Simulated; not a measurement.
# Ca2Se2: results and run times by method

Ca2Se2 has 4 atoms, and is taken here as neutral and with spin multiplicity 5, which need not be its ground state. A run at the MP2/def2-TZVP level (168 basis functions) needed 11 s, on 4 threads of an Arm Neoverse V1, building on an earlier run.

Neighbour distances: Ca–Se 2.92 Å, Ca–Ca 4.05 Å. Single points, computed with an electronic-structure code. Settings: unrestricted; no search from other starts. Each one ran with 4 threads of an Arm Neoverse V1.

| Method | Basis | Energy (hartree) | Correlation energy (hartree) | Wall time | Notes |
| --- | --- | --- | --- | --- | --- |
| BLYP-D4 | def2-TZVP (168 functions) | −6158.41609 | – | 27 s | started from an earlier run |
| PBE-D4 | def2-TZVP (168 functions) | −6157.15826 | – | 13 s | started from an earlier run |
| B97M-V | def2-TZVP (168 functions) | −6157.09910 | – | 35 s | started from an earlier run |
| r²SCAN-D4 | def2-TZVP (168 functions) | −6158.22919 | – | 32 s | started from an earlier run |
| HF | 6-31G (108 functions) | −6152.54296 | – | 6.5 s |  |
| B3LYP-D4 | 6-31G (108 functions) | −6157.64036 | – | 7.5 s |  |
| PBE0-D4 | def2-TZVP (168 functions) | −6157.40859 | – | 16 s | started from an earlier run |
| MP2 | def2-TZVP (168 functions) | −6154.19227 | −0.85840 | 11 s | 28 frozen orbitals; started from an earlier run |

With matching settings and hardware, B3LYP-D4/6-31G took about 1.2 times as long as HF/6-31G. No ratio to HF/6-31G is drawn for PBE0-D4/def2-TZVP or MP2/def2-TZVP, since the runs differ in settings.

The MP2/def2-TZVP run was launched with `dft run in.yaml --threads 4 --pin off --events-out ev --progress --plain --max-ram 4787MiB`.

Times are wall-clock times, each measured once on a shared host, where other jobs can slow it. The times of the program are those of a development build of December 2026. Results belong to these settings; their convergence is not shown here.
